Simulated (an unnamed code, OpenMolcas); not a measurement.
Cu2H2: results and run times by method

Cu2H2 has 4 atoms, and is taken here as neutral and with spin multiplicity 1. A run at the CCSD(T)/def2-TZVPP level (156 basis functions) needed 18 s in the unnamed code, on 4 threads of an Arm Neoverse V1, building on an earlier run.

Neighbour distances: Cu–Cu 2.15 Å, Cu–H 1.75 Å. Single points, computed with the unnamed code. Settings: no search from other starts; started from an earlier run. Each one ran with 4 threads of an Arm Neoverse V1.

Method      Basis                       Energy (hartree)  Correlation energy (hartree)  HOMO–LUMO gap (eV)  Wall time  Notes
LDA         def2-TZVP (102 functions)   −3276.67106       –                             0.99                0.60 s
PBE-D4      def2-TZVP (102 functions)   −3281.72135       –                             1.04                0.85 s
r²SCAN-D4   def2-TZVP (102 functions)   −3282.18064       –                             1.48                2.2 s      also forces
HF          def2-TZVP (102 functions)   −3278.98028       –                             8.93                0.80 s
HSE06-D4    def2-TZVP (102 functions)   −3281.70972       –                             2.52                1.6 s
r²SCANh-D4  def2-TZVP (102 functions)   −3282.13688       –                             2.34                2.4 s
ωB97M-V     def2-TZVP (102 functions)   −3282.02042       –                             7.15                4.7 s
PBE-QIDH    def2-TZVP (102 functions)   −3281.14558       –                             –                   2.2 s      18 frozen orbitals
MP2         def2-TZVP (102 functions)   −3279.87103       −0.89075                      –                   1.6 s      18 frozen orbitals
RPA@PBE     def2-TZVP (102 functions)   −3280.00365       −1.11503                      –                   1.8 s      18 frozen orbitals
CCSD(T)     def2-TZVPD (114 functions)  −3279.79993       −0.81770                      –                   6.0 s      18 frozen orbitals
CCSD(T)     def2-TZVPP (156 functions)  −3279.95676       −0.97364                      –                   18 s       18 frozen orbitals

No ratio to PBE-D4/def2-TZVP is drawn for the higher levels, because of different settings or a start from an earlier run.

Another geometry was used too. Neighbour distances: Cu–Cu 2.24 Å, Cu–H 1.71 to 1.72 Å. Single points, computed with OpenMolcas 26.06. Each run used 1 thread of an Arm Neoverse V1.

Method  Basis                      Energy (hartree)  Correlation energy (hartree)  HOMO–LUMO gap (eV)  Notes
BLYP    def2-SVP (72 functions)    −3281.87243       –                             0.24                also forces
r²SCAN  def2-TZVP (102 functions)  −3282.17749       –                             1.17                also forces
HF      def2-SVP (72 functions)    −3278.51587       –                             8.34                also forces
PBE0    def2-SVP (72 functions)    −3281.21623       –                             2.70                also forces
MP2     def2-TZVP (102 functions)  −3280.39779       −1.41735                      –                   10 frozen orbitals

The CCSD(T)/def2-TZVPP run was launched with:
    dft run in.yaml --threads 4 --pin off --events-out ev --progress --plain --max-ram 3916MiB

Each time is the wall time of a single run on a host shared with other jobs, which makes it rough. The times of the unnamed code are those of a development build of December 2026. Results belong to these settings; their convergence is not shown here.
